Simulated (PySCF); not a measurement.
# C7H12: results and run times by method

C7H12 (SMILES CC(C)C1C2CC21) has 19 atoms, and is taken here as neutral and with spin multiplicity 1. A TDDFT calculation at the B3LYP/def2-SVPD level (236 basis functions) finished in 99 s in PySCF, on 1 thread of an Intel Xeon at 2.5 GHz. Every run below took under five minutes.

Neighbour distances: C–C 1.48 to 1.53 Å, C–H 1.09 to 1.11 Å. TDDFT calculation with polarisability, computed with PySCF 2.14.0 (with in-house routines). Settings: def2-SVPD (236 functions); density fitting; continuum solvent, tetrahydrofuran. B3LYP (6 singlets) took 99 s on 1 thread of an Intel Xeon at 2.5 GHz. Result: lowest singlet excitation 6.66 eV, HOMO–LUMO gap 7.46 eV.

The geometry is the same as above. NMR calculation, computed with PySCF 2.14.0 (with in-house routines). Settings: pcSseg-1 (179 functions); density fitting; continuum solvent, water. PBE0 took 66 s on 1 thread of an Intel Xeon at 2.5 GHz. Result: mean C shielding 161.4 ppm, mean H shielding 30.27 ppm, HOMO–LUMO gap 8.68 eV.

Times are wall-clock times, each measured once on a shared host, where other jobs can slow it. Results belong to these settings; their convergence is not shown here.
